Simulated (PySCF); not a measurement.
# How long does TPSSh take for C2N2No?

C2N2No has 5 atoms, and is taken here as neutral and with spin multiplicity 1. A run at the TPSSh level (143 basis functions) finished in 8.5 s in PySCF, on 4 threads of an Intel Xeon Platinum 8488C (Sapphire Rapids), building on an earlier run. Every run below took under a minute.

Neighbour distances: No–N 2.23 Å, C–N 1.18 Å. Single points with forces, run with PySCF 2.14.0. Settings: No Stuttgart RSC 1997 with ECP60, N def2-SVP, C def2-SVP (143 functions); density fitting; started from an earlier run. Each run used 4 threads of an Intel Xeon Platinum 8488C (Sapphire Rapids).

| Method | Energy (hartree) | HOMO–LUMO gap (eV) | Dipole (D) | Wall time |
| --- | --- | --- | --- | --- |
| BLYP | −1134.18595 | 2.23 | 7.93 | 8.1 s |
| M06-L | −1133.74592 | 3.56 | 8.70 | 10 s |
| TPSS | −1134.12438 | 2.62 | 8.24 | 9.9 s |
| TPSSh | −1133.95964 | 3.79 | 8.39 | 8.5 s |

No ratio to BLYP is drawn for M06-L, TPSS or TPSSh, because of a start from an earlier run.

The TPSSh run was launched with `OMP_NUM_THREADS=4 python run.py`.

Each time is the wall time of a single run on a host shared with other jobs, which makes it rough. Results belong to these settings; their convergence is not shown here.
